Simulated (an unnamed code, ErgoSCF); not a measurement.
# C5H11ClO3: results and run times by method

C5H11ClO3 (SMILES COC(CCl)(OC)OC) has 20 atoms, and is taken here as neutral and with spin multiplicity 1. A run at the CCSD(T)/def2-TZVPP level (444 basis functions) took 47 s in the unnamed code, on one NVIDIA H100 GPU and 4 threads of an AMD EPYC 7R13 (Zen 3). Every run below took under ten minutes.

Neighbour distances: C–Cl 1.77 Å, C–O 1.39 to 1.42 Å, C–C 1.53 Å, C–H 1.09 Å. Single points, computed with the unnamed code. Each one ran with one NVIDIA H100 GPU and 4 threads of an AMD EPYC 7R13 (Zen 3).

| Method | Basis | Energy (hartree) | Correlation energy (hartree) | HOMO–LUMO gap (eV) | Dipole (D) | Wall time | Notes |
| --- | --- | --- | --- | --- | --- | --- | --- |
| BLYP-D4 | def2-TZVPP (444 functions) | −883.06623 | – | 5.98 | – | 2.5 s |  |
| revPBE-D4 | def2-TZVPP (444 functions) | −883.01024 | – | 5.99 | – | 2.4 s |  |
| B97M-V | def2-TZVPP (444 functions) | −882.99965 | – | 6.77 | – | 3.4 s |  |
| r²SCAN-D4 | def2-TZVPP (444 functions) | −882.92637 | – | 6.60 | 1.87 | 3.8 s | also forces |
| HSE06-D4 | def2-TZVPP (444 functions) | −882.53530 | – | 7.85 | – | 3.2 s |  |
| LC-ωPBE | def2-TZVPP (444 functions) | −882.80615 | – | 13.73 | – | 4.4 s |  |
| PBE0-D4 | def2-TZVPP (444 functions) | −882.56613 | – | 8.65 | – | 2.7 s |  |
| PBE-QIDH | def2-TZVPP (444 functions) | −882.41267 | – | – | – | 3.4 s | 13 frozen orbitals |
| MP2 | def2-QZVPP (856 functions) | −881.90725 | −1.89087 | – | – | 11 s | 13 frozen orbitals |
| RPA@PBE | def2-TZVPP (444 functions) | −882.69913 | −2.81984 | – | – | 3.5 s | 13 frozen orbitals |
| CCSD(T) | def2-TZVPP (444 functions) | −881.88378 | −1.89931 | – | – | 47 s | 13 frozen orbitals |

No ratio to BLYP-D4/def2-TZVPP is drawn for the higher levels, because of different settings or a GPU on a shared host.

Another geometry was used too. Neighbour distances: C–Cl 1.76 Å, C–O 1.39 to 1.42 Å, C–C 1.54 Å, C–H 1.09 Å. Single points, run with ErgoSCF 3.8. Each one ran with 1 thread of an Arm Neoverse V2.

| Method | Basis | Energy (hartree) | Dipole (D) | Wall time | Notes |
| --- | --- | --- | --- | --- | --- |
| BP86 | STO-3G (60 functions) | −872.49380 | 2.08 | 33 s | unrestricted |
| CAM-B3LYP | 6-31+G (143 functions) | −882.65302 | 2.69 | 5.3 min |  |

No cost ratio is given, since the runs differ in settings.

The CCSD(T)/def2-TZVPP run was launched with `dft run in.yaml --threads 4 --pin off --events-out ev --progress --plain --max-ram 41984MiB --backend cuda --devices 0, --max-vram 37GiB`.

Times are wall-clock times, each measured once on a shared host, where other jobs can slow it. Other jobs may have used the GPU too. The times of the unnamed code are those of a development build of December 2026. Unless noted, its times include a search for a lower state from other starts. Results belong to these settings; their convergence is not shown here.
